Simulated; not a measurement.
# How long does CCSD(T) take for C2H9BrGeSi?

C2H9BrGeSi (SMILES C[CH]([GeH3])[SiH2]Br) has 14 atoms, and is taken here as neutral and with spin multiplicity 1. A run at the CCSD(T)/def2-SVP level (155 basis functions) took 49 s, on 4 threads of an Arm Neoverse V1.

Neighbour distances include: Si–Br 2.26 Å, Ge–C 1.99 Å, Si–C 1.88 Å, C–C 1.54 Å. Single points, run with an electronic-structure code. Hardware for each run: 4 threads of an Arm Neoverse V1.

| Method | Basis | Energy (hartree) | Correlation energy (hartree) | Wall time | Notes |
| --- | --- | --- | --- | --- | --- |
| MP2 | def2-TZVPP (326 functions) | −5018.79925 | −1.02098 | 12 s | 25 frozen orbitals |
| CCSD(T) | def2-SVP (155 functions) | −5017.94612 | −0.93693 | 49 s | 25 frozen orbitals |

No ratio is drawn from the two times, since the runs differ in settings.

Another geometry was used too. Neighbour distances include: Si–Br 2.22 Å, Ge–C 1.98 Å, Si–C 1.89 Å, C–C 1.53 Å. Single point, run with an electronic-structure code. Settings: def2-SVP (155 functions); no search from other starts. r²SCAN-D4 took 2.7 s on 4 threads of an Arm Neoverse V1. Result: energy −5021.50671 hartree.

The CCSD(T)/def2-SVP run was launched with `dft run input.yaml --threads 4 --pin off --max-ram 7830MiB --events-out events.jsonl --progress --plain --runs-dir runs`.

Each time is the wall time of a single run on a host shared with other jobs, which makes it rough. The times of the program are those of a development build of December 2026. Unless noted, its times include a search for a lower state from other starts. Results belong to these settings; their convergence is not shown here.
